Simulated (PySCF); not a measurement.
# The cost of calculations on C5H5BF3N

C5H5BF3N has 15 atoms, and is taken here as neutral and with spin multiplicity 1. An NMR calculation at the B3LYP/pcSseg-1 level (195 basis functions) took 27 s in PySCF, on 1 thread of an Arm Neoverse V2. Every run below took under a minute.

Neighbour distances include: B–F 1.37 Å, C–N 1.33 to 1.34 Å, B–N 1.66 Å, C–C 1.39 Å. NMR calculations, computed with PySCF 2.14.0 (with in-house routines). Settings: pcSseg-1 (195 functions); density fitting. Hardware for each run: 1 thread of an Arm Neoverse V2.
- B3LYP: 27 s; mean C shielding 37.0 ppm, mean H shielding 23.26 ppm, HOMO–LUMO gap 6.18 eV
- PBE0 (also field gradients and fields on a grid): 34 s; mean C shielding 42.6 ppm, mean H shielding 23.01 ppm, HOMO–LUMO gap 6.60 eV

No cost ratio is given, since the runs differ in settings.

Times are wall-clock times, each measured once on a shared host, where other jobs can slow it. The results hold for the settings shown, and need not be converged.
